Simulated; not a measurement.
How long does r²SCAN take for C2H2FS?

C2H2FS (SMILES C=[C]SF) has 6 atoms, and is taken here as neutral and with spin multiplicity 2. A run at the r²SCAN-D4/def2-SVP level (70 basis functions) took 7.5 s, on 1 thread of an AMD EPYC (Zen 3). Every run below took under ten seconds.

Neighbour distances: S–F 1.83 Å, C–S 1.57 Å, C–C 1.30 Å, C–H 1.08 Å. Single points, run with an electronic-structure code. Settings: unrestricted. Each one ran with 1 thread of an AMD EPYC (Zen 3).

Method     Basis                    Energy (hartree)  Wall time  Notes
r²SCAN-D4  def2-SVP (70 functions)  −574.95119        7.5 s      no search from other starts
HF         STO-3G (26 functions)    −567.02005        1.7 s

No cost ratio is given, since the runs differ in settings. ⟨S²⟩ of the unrestricted determinant reaches 1.36, against 0.75 for a pure spin state.

The r²SCAN-D4/def2-SVP run was launched with:
    dft run input.yaml --threads 1 --pin off --max-ram 2610MiB --events-out events.jsonl --progress --plain --runs-dir runs

Each time is the wall time of a single run on a host shared with other jobs, which makes it rough. The program was a development build of December 2026, and later builds may differ in speed. Unless noted, its times include a search for a lower state from other starts. Results belong to these settings; their convergence is not shown here.
